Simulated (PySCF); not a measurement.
C4H12AlF2N at 2 levels of theory: results, times and hardware

C4H12AlF2N (SMILES C[N+](C)(C)[AlH2-][CH](F)F) has 20 atoms, and is taken here as neutral and with spin multiplicity 1. An NMR calculation at the PBE0/pcSseg-1 level (203 basis functions) took 86 s in PySCF, on 1 thread of an Arm Neoverse N1.

Neighbour distances include: Al–N 2.06 Å, Al–C 2.03 Å, C–F 1.38 Å, C–N 1.47 Å. NMR calculations, computed with PySCF 2.14.0 (with in-house routines). Settings: pcSseg-1 (203 functions); density fitting. Each one ran with 1 thread of an Arm Neoverse N1.

Method  Mean C shielding (ppm)  Mean H shielding (ppm)  HOMO–LUMO gap (eV)  Wall time  Notes
KT2     111.9                   28.05                   5.12                87 s
PBE0    114.4                   28.22                   7.50                86 s       also field gradients and fields on a grid

No ratio is drawn from the two times, since the runs differ in settings.

Times are wall-clock times, each measured once on a shared host, where other jobs can slow it. The results hold for the settings shown, and need not be converged.
